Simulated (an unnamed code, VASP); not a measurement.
# The cost of calculations on B2BiN

The system is a crystal of composition B2BiN. A relaxation of cell and atoms at the r²SCAN level (12 atoms, 6×6×6 k mesh) took 1.8 min in the unnamed code, on 2 threads of an Intel Xeon 6975P-C (Granite Rapids).

Starting cell: 12 atoms, space group P-6m2, edges of 5.508, 5.508 and 8.173 Å, angles of 90°, 90° and 120°, 17.89 Å³ per atom. Relaxation of cell and atoms, run with the unnamed code. Settings: plane waves to 500 eV with PAW; a 6×6×6 k mesh; no spin polarisation. r²SCAN took 1.8 min on 2 threads of an Intel Xeon 6975P-C (Granite Rapids). Result: relaxed volume 20.29 Å³/atom, no gap.

Starting cell: 4 atoms, space group P-6m2, edges of 3.438, 3.438 and 7.373 Å, angles of 90°, 90° and 120°, 18.87 Å³ per atom. Relaxation of cell and atoms, run with VASP 6.6.1. Settings: plane waves to 600 eV with PAW (B, Bi_d, N); a 15×15×6 k mesh; no spin polarisation; PBEsol. Result: relaxed volume 18.37 Å³/atom, no gap.

The r²SCAN run was launched with `dft run input.yaml --threads 2 --pin off --max-ram 5120MiB --backend cpu --events-out ev --progress --plain --runs-dir out`.

Times are wall-clock times, each measured once on a shared host, where other jobs can slow it. The times of the unnamed code are those of a development build of December 2026. The results hold for the settings shown, and need not be converged.
